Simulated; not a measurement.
# Timings for Li32CF31: PBEsol and HSE06

The system is a supercell of composition Li32CF31 with a charge of −3 per cell. A run at the HSE06 level (64 atoms, 1×1×1 shifted k mesh) finished in 80 s, on 7 threads of an Arm Neoverse V2. Every run below took under five minutes.

Cell: 64 atoms, edges of 8.015 Å, angles of 90°, 8.05 Å³ per atom. Single point with forces, populations and analysis of states, computed with an electronic-structure code. Settings: plane waves to 420 eV with PAW; a 1×1×1 shifted k mesh; no spin polarisation; symmetry off. HSE06 took 80 s on 7 threads of an Arm Neoverse V2. Result: gap 3.48 eV, largest force 0.055 eV/Å.

Starting cell: 64 atoms, edges of 8.015 Å, angles of 90°, 8.05 Å³ per atom. Its atoms' positions may differ from those above. Relaxation of the atoms, run with an electronic-structure code. Further output: populations. Settings: plane waves to 420 eV with PAW; a 1×1×1 shifted k mesh; no spin polarisation; symmetry off. PBEsol took 22 s on 7 threads of an Arm Neoverse V2. Result: gap 2.20 eV.

The HSE06 run was launched with `dft run in.yaml --threads 7 --pin off --max-ram 13300MiB --runs-dir r --events-out ev --progress --plain`.

Each time is the wall time of a single run on a shared host, where other jobs can slow it. The program was a development build of December 2026, and later builds may differ in speed. Gaps lie between the cell's highest filled and lowest empty level on the k mesh. The 1×1×1 mesh is coarse, and a denser one would cost more. The results hold for the settings shown, and need not be converged.
